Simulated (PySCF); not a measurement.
# What PBE and CCSDT cost for MgHS

MgHS (SMILES [Mg][SH]) has 3 atoms, and is taken here as neutral and with spin multiplicity 4, which need not be its ground state. A run at the CCSDT/STO-3G level (19 basis functions) needed 3.9 s in PySCF, on 1 thread of an Arm Neoverse V1. Every run below took under ten seconds.

Neighbour distances: Mg–S 2.33 Å, S–H 1.35 Å. Single points, computed with PySCF 2.14.0. Settings: STO-3G (19 functions); unrestricted. Each run used 1 thread of an Arm Neoverse V1.

| Method | Energy (hartree) | Correlation energy (hartree) | Dipole (D) | Wall time | Notes |
| --- | --- | --- | --- | --- | --- |
| PBE | −591.26137 | – | 2.10 | 3.9 s |  |
| SVWN5 | −589.19604 | – | 1.88 | 2.4 s |  |
| r²SCAN | −591.53966 | – | 2.38 | 5.4 s |  |
| B3LYP | −591.58754 | – | 2.47 | 5.4 s |  |
| M06-2X | −591.59605 | – | 2.43 | 5.7 s |  |
| PBE0 | −591.34462 | – | 2.36 | 5.7 s |  |
| B2PLYP | −591.29455 | – | – | 3.9 s | 6 frozen orbitals |
| MP2 | −590.55260 | −0.02919 | – | 0.93 s | 6 frozen orbitals |
| CISD | −590.56237 | −0.03896 | – | 1.1 s | 6 frozen orbitals |
| CCSD(T) | −590.56737 | −0.04396 | – | 1.0 s | 6 frozen orbitals |
| CCSDT | −590.56828 | −0.04487 | – | 3.9 s | 6 frozen orbitals |

At the same numerical settings on the same kind of machine, PBE0 took about 1.5 times as long as PBE, B2PLYP about as long and CCSDT about as long. No ratio to PBE is drawn for MP2, CISD or CCSD(T), because of a very short run. CCSDT lies 0.91 millihartree below CCSD(T). The T1 diagnostic reaches 0.089, so coupled cluster is less dependable here than usual.

The CCSDT run was launched with `OMP_NUM_THREADS=1 python run.py`.

Times are wall-clock times, each measured once on a host shared with other jobs, which makes it rough. Results belong to these settings; their convergence is not shown here.
